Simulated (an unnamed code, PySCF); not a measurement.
# What r²SCAN and CCSD(T) cost for C4H4ClFO3

C4H4ClFO3 (SMILES O=C1OCC(Cl)C(F)O1) has 13 atoms, and is taken here as neutral and with spin multiplicity 1. A run at the CCSD(T)/def2-SVP level (150 basis functions) took 62 s in the unnamed code, on 4 threads of an Arm Neoverse V1.

Neighbour distances include: C–Cl 1.79 Å, C–F 1.37 Å, C–O 1.19 to 1.43 Å, C–C 1.52 Å. Single points, run with the unnamed code. Each one ran with 4 threads of an Arm Neoverse V1.
- MP2 (def2-TZVPP, 346 functions; 13 frozen orbitals): 14 s; energy −939.30805 hartree, correlation energy −1.76273 hartree
- CCSD(T) (def2-SVP, 150 functions; 13 frozen orbitals): 62 s; energy −938.28309 hartree, correlation energy −1.46790 hartree

No ratio is drawn from the two times, since the runs differ in settings.

Another geometry was used too. Neighbour distances include: C–Cl 1.77 Å, C–F 1.37 Å, C–O 1.18 to 1.42 Å, C–C 1.52 to 1.53 Å. NMR calculation with field gradients, computed with PySCF 2.14.0 (with in-house routines). Settings: 3-21G (93 functions); density fitting; continuum solvent, dichloromethane; PBE0. Result: mean C shielding 126.1 ppm, mean H shielding 27.83 ppm, HOMO–LUMO gap 9.05 eV.

Neighbour distances include: C–Cl 1.77 Å, C–F 1.37 Å, C–O 1.18 to 1.42 Å, C–C 1.52 to 1.53 Å. Single point, run with the unnamed code. Settings: def2-SVP (150 functions); no search from other starts. r²SCAN-D4 took 2.4 s on 4 threads of an Arm Neoverse V1. Result: energy −939.78402 hartree.

The CCSD(T)/def2-SVP run was launched with `dft run input.yaml --threads 4 --pin off --max-ram 7830MiB --events-out events.jsonl --progress --plain --runs-dir runs`.

Times are wall-clock times, each measured once on a host shared with other jobs, which makes it rough. The unnamed code was a development build of December 2026, and later builds may differ in speed. Unless noted, its times include a search for a lower state from other starts. The results hold for the settings shown, and need not be converged.
